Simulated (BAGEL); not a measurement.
# Timings for CH6BClSi: HF, B3LYP and more

CH6BClSi (SMILES CB([SiH3])Cl) has 10 atoms, and is taken here as neutral and with spin multiplicity 1. A run at the B3LYP/cc-pVDZ level (94 basis functions) finished in 42 s in BAGEL, on 1 thread of an Arm Neoverse V1. Every run below took under a minute.

Neighbour distances include: B–Cl 1.76 Å, B–Si 2.03 Å, B–C 1.55 Å, Si–H 1.49 Å. Single points, computed with BAGEL 1.2.2. Settings: cc-pVDZ (94 functions); density fitting with qzvpp-jkfit. Each one ran with 1 thread of an Arm Neoverse V1.

| Method | Energy (hartree) | HOMO–LUMO gap (eV) | Dipole (D) | Wall time |
| --- | --- | --- | --- | --- |
| HF | −814.51801 | 12.77 | 1.53 | 1.8 s |
| B3LYP | −816.32958 | 5.75 | 1.33 | 42 s |
| PBE0 | −815.92892 | 6.12 | 1.39 | 25 s |

No ratio to HF is drawn for B3LYP or PBE0, because of a very short run.

The B3LYP run was launched with `BAGEL_NUM_THREADS=1 BAGEL dft.json > dft.out`.

Times are wall-clock times, each measured once on a shared host, where other jobs can slow it. The results hold for the settings shown, and need not be converged.
